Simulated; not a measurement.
LiSi17N24: results and run times by method

The system is a supercell of composition LiSi17N24 with a charge of +1 per cell. A run at the HSE06 level (42 atoms, 1×1×1 shifted k mesh) finished in 1.8 min, on 7 threads of an Arm Neoverse V2. Every run below took under five minutes.

Starting cell: 42 atoms, edges of 7.625, 7.625 and 8.731 Å, angles of 90°, 90° and 120°, 10.47 Å³ per atom. Relaxation of the atoms, computed with an electronic-structure code. Further output: populations. Settings: plane waves to 420 eV with PAW; a 1×1×1 shifted k mesh; spin-polarised; symmetry off. PBEsol took 39 s on 7 threads of an Arm Neoverse V2. Result: gap 0.11 eV, net moment 4.00 μB.

Cell: 42 atoms, edges of 7.625, 7.625 and 8.731 Å, angles of 90°, 90° and 120°, 10.47 Å³ per atom. Its atoms' positions may differ from those above. Single point with forces, populations and analysis of states, computed with an electronic-structure code. Settings: plane waves to 420 eV with PAW; a 1×1×1 shifted k mesh; spin-polarised; symmetry off. HSE06 took 1.8 min on 7 threads of an Arm Neoverse V2. Result: gap 1.09 eV, largest force 1.969 eV/Å, net moment 4.00 μB.

The forces show that the atoms are well away from equilibrium.

The HSE06 run was launched with:
    dft run in.yaml --threads 7 --pin off --max-ram 13300MiB --runs-dir r --events-out ev --progress --plain

Times are wall-clock times, each measured once on a shared host, where other jobs can slow it. The program was a development build of December 2026, and later builds may differ in speed. With spin, its times can include a search for a lower state. Gaps lie between the cell's highest filled and lowest empty level on the k mesh. The 1×1×1 mesh is coarse, and a denser one would cost more. Results belong to these settings; their convergence is not shown here.
